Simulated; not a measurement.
C2H5BSi: results and run times by method

C2H5BSi has 9 atoms, and is taken here as neutral and with spin multiplicity 1. A run at the CCSD(T)/def2-TZVPP level (205 basis functions) needed 46 s, on 2 threads of an Arm Neoverse V2. Every run below took under a minute.

Neighbour distances: Si–C 1.91 Å, B–Si 1.94 Å, B–C 1.40 Å, C–H 1.09 to 1.10 Å. Single points, computed with an electronic-structure code. Settings: def2-TZVPP (205 functions). Hardware for each run: 2 threads of an Arm Neoverse V2.

Method     Energy (hartree)  Correlation energy (hartree)  HOMO–LUMO gap (eV)  Wall time  Notes
PBE-D4     −393.20495        –                             –                   2.0 s
r²SCAN-D4  −393.40303        –                             –                   3.5 s
B3LYP-D4   −393.54259        –                             –                   2.2 s
PBE0-D4    −393.24333        –                             3.57                2.5 s
ωB97M-V    −393.42014        –                             –                   8.0 s
CCSD(T)    −392.80157        −0.60418                      –                   46 s       8 frozen orbitals

With matching settings and hardware, r²SCAN-D4 took about 1.7 times as long as PBE-D4, ωB97M-V about 4.0 times and CCSD(T) about 23 times.

The CCSD(T) run was launched with:
    dft run in.yaml --threads 2 --pin off --events-out ev --progress --plain --max-ram 4352MiB

Each time is the wall time of a single run on a shared host, where other jobs can slow it. The program was a development build of December 2026, and later builds may differ in speed. Unless noted, its times include a search for a lower state from other starts. Results belong to these settings; their convergence is not shown here.
